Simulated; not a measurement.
# How long does CCSD(T) take for CH2SSiSn?

CH2SSiSn has 6 atoms, and is taken here as neutral and with spin multiplicity 1. A run at the CCSD(T)/def2-SVP level (86 basis functions) needed 14 s, on 1 thread of an Intel Xeon at 2.5 GHz (Skylake/Cascade Lake). Every run below took under a minute.

Neighbour distances include: Sn–Si 2.82 Å, Sn–C 2.07 Å, Si–S 1.96 Å, Si–C 1.76 Å. Single points, computed with an electronic-structure code. Settings: core potential. Each run used 1 thread of an Intel Xeon at 2.5 GHz (Skylake/Cascade Lake).
- PBE0 (def2-TZVPD, 200 functions; also forces): 21 s; energy −941.02072 hartree, HOMO–LUMO gap 4.02 eV, dipole 5.81 D
- MP2 (def2-TZVPP, 193 functions; 15 frozen orbitals): 23 s; energy −939.61907 hartree, correlation energy −0.75629 hartree
- CCSD(T) (def2-SVP, 86 functions; 15 frozen orbitals): 14 s; energy −939.06643 hartree, correlation energy −0.50112 hartree

No ratio to PBE0/def2-TZVPD is drawn for MP2/def2-TZVPP or CCSD(T)/def2-SVP, since the runs differ in settings.

The CCSD(T)/def2-SVP run was launched with `dft run input.yaml --threads 1 --pin off --max-ram 2610MiB --events-out events.jsonl --progress --plain --runs-dir runs`.

Each time is the wall time of a single run on a host shared with other jobs, which makes it rough. The times of the program are those of a development build of December 2026. Unless noted, its times include a search for a lower state from other starts. Results belong to these settings; their convergence is not shown here.
